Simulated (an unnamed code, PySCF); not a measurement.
# Timings for C4H5BF2S: r²SCAN, CCSD(T) and more

C4H5BF2S (SMILES FB(F)C1CCC1=S) has 13 atoms, and is taken here as neutral and with spin multiplicity 1. A run at the CCSD(T)/def2-SVP level (141 basis functions) took 31 s in the unnamed code, on 4 threads of an Arm Neoverse V2.

Neighbour distances include: C–S 1.61 Å, B–F 1.32 to 1.33 Å, C–C 1.52 to 1.56 Å, B–C 1.57 Å. Single points, computed with the unnamed code. Hardware for each run: 4 threads of an Arm Neoverse V2.

| Method | Basis | Energy (hartree) | Correlation energy (hartree) | Wall time | Notes |
| --- | --- | --- | --- | --- | --- |
| MP2 | def2-TZVPP (329 functions) | −777.13899 | −1.40817 | 9.9 s | 12 frozen orbitals |
| CCSD(T) | def2-SVP (141 functions) | −776.34599 | −1.19952 | 31 s | 12 frozen orbitals |

No ratio is drawn from the two times, since the runs differ in settings.

Another geometry was used too. Neighbour distances include: C–S 1.61 Å, B–F 1.31 to 1.32 Å, C–C 1.49 to 1.55 Å, B–C 1.58 Å. NMR calculation with field gradients and a triplet excitation, computed with PySCF 2.14.0 (with in-house routines). Settings: pcSseg-1 (168 functions); density fitting; PBE0. Result: mean C shielding 85.7 ppm, mean H shielding 28.58 ppm, HOMO–LUMO gap 4.35 eV.

Neighbour distances include: C–S 1.61 Å, B–F 1.31 to 1.32 Å, C–C 1.49 to 1.55 Å, B–C 1.58 Å. Single point, computed with the unnamed code. Settings: def2-SVP (141 functions); no search from other starts. r²SCAN-D4 took 2.1 s on 4 threads of an Arm Neoverse V2. Result: energy −777.62257 hartree.

The CCSD(T)/def2-SVP run was launched with `dft run input.yaml --threads 4 --pin off --max-ram 7830MiB --events-out events.jsonl --progress --plain --runs-dir runs`.

Each time is the wall time of a single run on a host shared with other jobs, which makes it rough. The times of the unnamed code are those of a development build of December 2026. Unless noted, its times include a search for a lower state from other starts. The results hold for the settings shown, and need not be converged.
